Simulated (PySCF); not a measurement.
# Timings for NH4: HF, CCSD(T) and more

NH4 has 5 atoms, and is taken here with a charge of +1 and with spin multiplicity 1. A run at the CCSD(T)/jun-cc-pV(T+d)Z level (95 basis functions) needed 6.3 s in PySCF, on 1 thread of an Intel Xeon Platinum 8488C (Sapphire Rapids).

Neighbour distances: N–H 1.02 Å. No bond of normal length joins NH3 and H, which come within 2.40 Å. Single points, run with PySCF 2.14.0 (with in-house routines). Hardware for each run: 1 thread of an Intel Xeon Platinum 8488C (Sapphire Rapids).

| Method | Basis | Energy (hartree) | Correlation energy (hartree) | HOMO–LUMO gap (eV) | Wall time | Notes |
| --- | --- | --- | --- | --- | --- | --- |
| HF | jun-cc-pV(T+d)Z (95 functions) | −56.32261 | – | 9.60 | 0.16 s | density fitting |
| M06-2X | ma-def2-TZVP (59 functions) | −56.67148 | – | 5.95 | 1.1 s | density fitting |
| MP2 | jun-cc-pV(T+d)Z (95 functions) | −56.58132 | −0.25872 | – | 0.69 s | 1 frozen orbital |
| CCSD(T) | jun-cc-pV(T+d)Z (95 functions) | −56.61476 | −0.29216 | – | 6.3 s | 1 frozen orbital |

No ratio to HF/jun-cc-pV(T+d)Z is drawn for M06-2X/ma-def2-TZVP, MP2/jun-cc-pV(T+d)Z or CCSD(T)/jun-cc-pV(T+d)Z, since the runs differ in settings. MP2/jun-cc-pV(T+d)Z gives 89 % of the correlation energy of CCSD(T)/jun-cc-pV(T+d)Z. The T1 diagnostic reaches 0.058, so coupled cluster is less dependable here than usual.

Times are wall-clock times, each measured once on a shared host, where other jobs can slow it. Results belong to these settings; their convergence is not shown here.
